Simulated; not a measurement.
# Timings for Rb3HBr2: PBE and r²SCAN

The system is a crystal of composition Rb3HBr2. A run at the r²SCAN level (6 atoms, 6×6×6 k mesh) finished in 99 s, on 1 thread of an Intel Xeon Platinum 8581C (Emerald Rapids).

Cell: 6 atoms, space group Immm, edges of 8.305 Å, angles of 146.9°, 131.2° and 60.2°, 38.87 Å³ per atom. Single points, computed with an electronic-structure code. Settings: a 6×6×6 k mesh; no spin polarisation. Each run used 1 thread of an Intel Xeon Platinum 8581C (Emerald Rapids).

| Method | Basis | Gap (eV) | Pressure (GPa) | Largest force (eV/Å) | Wall time | Notes |
| --- | --- | --- | --- | --- | --- | --- |
| PBE | PAW, 420 eV | 3.41 | – | – | 9.1 s | started from an earlier run; also analysis of states |
| r²SCAN | PAW, 500 eV | 3.89 | −0.4 | 0.036 | 99 s | also forces, stress, bands on a path, DOS, Bader charges, populations and fields on a grid |

No ratio is drawn from the two times, since the runs differ in settings.

The r²SCAN run was launched with `dft run input.yaml --threads 1 --pin off --max-ram 2560MiB --backend cpu --events-out ev --progress --plain --runs-dir out`.

Times are wall-clock times, each measured once on a shared host, where other jobs can slow it. The program was a development build of December 2026, and later builds may differ in speed. Gaps are read on the k mesh, which can miss the band edges. The results hold for the settings shown, and need not be converged.
